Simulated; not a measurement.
# SiH3OClF: results and run times by method

SiH3OClF has 7 atoms, and is taken here with a charge of +1 and with spin multiplicity 1. A run at the CCSD(T)/def2-TZVPP level (188 basis functions) needed 71 s, on 2 threads of an Arm Neoverse V1.

Neighbour distances include: Si–Cl 1.97 Å, Si–F 1.56 Å, Si–O 1.81 Å, Si–H 1.46 Å. Single points, run with an electronic-structure code. Settings: def2-TZVPP (188 functions). Each one ran with 2 threads of an Arm Neoverse V1.
- PBE-D4: 2.2 s; energy −926.00943 hartree
- r²SCAN-D4: 5.5 s; energy −926.39054 hartree
- B3LYP-D4: 3.5 s; energy −926.56374 hartree
- PBE0-D4: 3.0 s; energy −926.07617 hartree, HOMO–LUMO gap 9.26 eV
- ωB97M-V: 11 s; energy −926.43351 hartree
- CCSD(T) (12 frozen orbitals): 71 s; energy −925.31680 hartree, correlation energy −0.84719 hartree

With matching settings and hardware, r²SCAN-D4 took about 2.5 times as long as PBE-D4, ωB97M-V about 4.7 times and CCSD(T) about 32 times.

The CCSD(T) run was launched with `dft run in.yaml --threads 2 --pin off --events-out ev --progress --plain --max-ram 4352MiB`.

Each time is the wall time of a single run on a shared host, where other jobs can slow it. The program was a development build of December 2026, and later builds may differ in speed. Unless noted, its times include a search for a lower state from other starts. Results belong to these settings; their convergence is not shown here.
